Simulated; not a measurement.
# GaSiNHCl2: results and run times by method

GaSiNHCl2 has 6 atoms, and is taken here as neutral and with spin multiplicity 2. A run at the r²SCAN-D4/def2-SVP level (105 basis functions) finished in 2.5 s, on 2 threads of an Intel Xeon 6975P-C (Granite Rapids). Every run below took under ten seconds.

Neighbour distances include: Ga–Cl 2.66 to 2.68 Å, Ga–Si 2.82 Å, Ga–N 2.22 Å, Si–Cl 2.20 to 2.21 Å. Single points, computed with an electronic-structure code. Settings: unrestricted. Hardware for each run: 2 threads of an Intel Xeon 6975P-C (Granite Rapids).

| Method | Basis | Energy (hartree) | Wall time | Notes |
| --- | --- | --- | --- | --- |
| r²SCAN-D4 | def2-SVP (105 functions) | −3189.40142 | 2.5 s | no search from other starts |
| HF | STO-3G (51 functions) | −3150.11595 | 5.1 s |  |

No cost ratio is given, since the runs differ in settings.

The r²SCAN-D4/def2-SVP run was launched with `dft run input.yaml --threads 2 --pin off --max-ram 4350MiB --events-out events.jsonl --progress --plain --runs-dir runs`.

Each time is the wall time of a single run on a host shared with other jobs, which makes it rough. The program was a development build of December 2026, and later builds may differ in speed. Unless noted, its times include a search for a lower state from other starts. Results belong to these settings; their convergence is not shown here.
